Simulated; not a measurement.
Timings for Cs2F3: PBE, PBE0 and more

Cs2F3 has 5 atoms, and is taken here with a charge of +1 and with spin multiplicity 3, which need not be its ground state. A run at the PBE0-D4/def2-TZVP level (151 basis functions) took 19 s, on 4 threads of an Arm Neoverse V1.

Neighbour distances: Cs–Cs 4.10 Å, Cs–F 2.61 to 2.82 Å. Single points, run with an electronic-structure code. Settings: def2-TZVP (151 functions); unrestricted; no search from other starts; core potential. Each one ran with 4 threads of an Arm Neoverse V1.

Method     Energy (hartree)  Wall time  Notes
PBE-D4     −339.47964        14 s       started from an earlier run
r²SCAN-D4  −339.63787        33 s       started from an earlier run
PBE0-D4    −339.42697        19 s

No ratio to PBE-D4 is drawn for r²SCAN-D4 or PBE0-D4, because of different settings or a start from an earlier run.

The PBE0-D4 run was launched with:
    dft run in.yaml --threads 4 --pin off --events-out ev --progress --plain --max-ram 3916MiB

Each time is the wall time of a single run on a shared host, where other jobs can slow it. The program was a development build of December 2026, and later builds may differ in speed. The results hold for the settings shown, and need not be converged.
